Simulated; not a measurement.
# Timings for C6H18O4SiTi: PBE, MP2 and more

C6H18O4SiTi has 30 atoms, and is taken here as neutral and with spin multiplicity 1. A run at the MP2/def2-SVP level (279 basis functions) finished in 11 s, on 4 threads of an Arm Neoverse V2, building on an earlier run.

Neighbour distances include: Ti–Si 3.27 Å, Ti–O 1.79 to 1.82 Å, Si–O 1.69 Å, Si–C 1.88 to 1.89 Å. Single points, run with an electronic-structure code. Settings: no search from other starts. Each one ran with 4 threads of an Arm Neoverse V2.

| Method | Basis | Energy (hartree) | Correlation energy (hartree) | HOMO–LUMO gap (eV) | Dipole (D) | Wall time | Notes |
| --- | --- | --- | --- | --- | --- | --- | --- |
| PBE-D4 | def2-TZVP (500 functions) | −1678.86004 | – | 4.41 | – | 11 s | started from an earlier run |
| B97M-V | def2-TZVP (500 functions) | −1679.47723 | – | 4.88 | – | 49 s | started from an earlier run |
| r²SCAN-D4 | def2-TZVP (500 functions) | −1679.51796 | – | 4.81 | – | 22 s | started from an earlier run |
| HF | 6-31G (166 functions) | −1674.41837 | – | 13.82 | – | 2.9 s |  |
| B3LYP-D4 | 6-31G (166 functions) | −1679.45608 | – | 6.21 | – | 6.0 s |  |
| PBE0-D4 | def2-TZVP (500 functions) | −1678.92047 | – | 6.82 | 1.27 | 42 s | started from an earlier run; also forces |
| r²SCAN0-D4 | def2-TZVP (500 functions) | −1679.39871 | – | 7.11 | – | 39 s | started from an earlier run |
| MP2 | def2-SVP (279 functions) | −1676.15230 | −2.02507 | – | – | 11 s | 20 frozen orbitals; started from an earlier run |

At the same numerical settings on the same kind of machine, B3LYP-D4/6-31G took about 2.1 times as long as HF/6-31G. No ratio to HF/6-31G is drawn for PBE0-D4/def2-TZVP, r²SCAN0-D4/def2-TZVP or MP2/def2-SVP, since the runs differ in settings.

The MP2/def2-SVP run was launched with `dft run in.yaml --threads 4 --pin off --events-out ev --progress --plain --max-ram 6963MiB`.

Each time is the wall time of a single run on a host shared with other jobs, which makes it rough. The program was a development build of December 2026, and later builds may differ in speed. The results hold for the settings shown, and need not be converged.
